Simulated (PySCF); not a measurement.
# The cost of calculations on C3H9B2ClO

C3H9B2ClO has 16 atoms, and is taken here as neutral and with spin multiplicity 1. A run at the PBE0/def2-SVP level (147 basis functions) took 7.0 s in PySCF, on 1 thread of an Arm Neoverse V1. Every run below took under a minute.

Neighbour distances include: B–Cl 1.70 Å, C–O 1.41 to 1.43 Å, B–O 1.65 Å, B–C 1.55 to 1.64 Å. Single point, computed with PySCF 2.14.0 (with in-house routines). Settings: def2-SVP (147 functions); density fitting; continuum solvent, acetone. PBE0 took 7.0 s on 1 thread of an Arm Neoverse V1. Result: energy −704.12394 hartree, HOMO–LUMO gap 7.12 eV, dipole 4.97 D.

The geometry is the same as above. NMR calculation, computed with PySCF 2.14.0 (with in-house routines). Settings: pcSseg-1 (171 functions); density fitting; continuum solvent, acetone. KT2 took 15 s on 1 thread of an Arm Neoverse V1. Result: mean C shielding 127.7 ppm, mean H shielding 28.49 ppm, HOMO–LUMO gap 4.82 eV.

Times are wall-clock times, each measured once on a host shared with other jobs, which makes it rough. Results belong to these settings; their convergence is not shown here.
